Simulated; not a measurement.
# The cost of calculations on BSiHCl2F2

BSiHCl2F2 (SMILES FB(F)[SiH](Cl)Cl) has 7 atoms, and is taken here as neutral and with spin multiplicity 1. A run at the CCSD(T)/def2-SVP level (101 basis functions) finished in 8.1 s, on 1 thread of an Intel Xeon 6975P-C (Granite Rapids). Every run below took under ten seconds.

Neighbour distances: Si–Cl 2.07 Å, B–Si 2.03 Å, B–F 1.32 Å, Si–H 1.48 Å. Single points, computed with an electronic-structure code. Each run used 1 thread of an Intel Xeon 6975P-C (Granite Rapids).
- PBE0 (def2-SVPD, 152 functions; also forces): 5.7 s; energy −1434.07149 hartree, HOMO–LUMO gap 6.99 eV, dipole 1.14 D
- MP2 (def2-TZVPP, 233 functions; 18 frozen orbitals): 6.6 s; energy −1433.51421 hartree, correlation energy −1.07377 hartree
- CCSD(T) (def2-SVP, 101 functions; 18 frozen orbitals): 8.1 s; energy −1432.59188 hartree, correlation energy −0.85607 hartree

No ratio to PBE0/def2-SVPD is drawn for MP2/def2-TZVPP or CCSD(T)/def2-SVP, since the runs differ in settings.

Another geometry was used too. Neighbour distances: Si–Cl 2.02 to 2.03 Å, B–Si 1.99 Å, B–F 1.31 to 1.32 Å, Si–H 1.46 Å. Single point, computed with an electronic-structure code. Settings: def2-SVP (101 functions); no search from other starts. r²SCAN-D4 took 1.5 s on 1 thread of an Intel Xeon 6975P-C (Granite Rapids). Result: energy −1434.50446 hartree, HOMO–LUMO gap 5.38 eV.

The CCSD(T)/def2-SVP run was launched with `dft run input.yaml --threads 1 --pin off --max-ram 2610MiB --events-out events.jsonl --progress --plain --runs-dir runs`.

Times are wall-clock times, each measured once on a host shared with other jobs, which makes it rough. The program was a development build of December 2026, and later builds may differ in speed. Unless noted, its times include a search for a lower state from other starts. The results hold for the settings shown, and need not be converged.
